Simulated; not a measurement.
# C4CrO4: results and run times by method

C4CrO4 has 9 atoms, and is taken here with a charge of +1 and with spin multiplicity 6, which need not be its ground state. A geometry optimisation at the PBE0/def2-TZVP level (293 basis functions) needed 46 s, on 16 threads of an AMD EPYC 7R43 (Zen 3).

Neighbour distances at the start: Cr–C 2.27 to 2.36 Å, C–O 1.08 to 1.13 Å. Geometry optimisations, computed with an electronic-structure code. Settings: unrestricted.

| Method | Basis | Energy (hartree) | Wall time | Hardware |
| --- | --- | --- | --- | --- |
| PBE | def2-SVP (143 functions) | −1496.37087 | 18 s | 16 threads, Intel Xeon at 2.5 GHz (Skylake/Cascade Lake) |
| PBE0 | def2-TZVP (293 functions) | −1497.03502 | 46 s | 16 threads, AMD EPYC 7R43 (Zen 3) |

No ratio is drawn from the two times, since the runs differ in hardware and settings.

The PBE0/def2-TZVP run was launched with `dft run input.yaml --threads 16 --pin off --max-ram 49152MiB --backend cpu --events-out ev --progress --plain --runs-dir out`.

Each time is the wall time of a single run on a host shared with other jobs, which makes it rough. The program was a development build of December 2026, and later builds may differ in speed. Unless noted, its times include a search for a lower state from other starts. The results hold for the settings shown, and need not be converged.
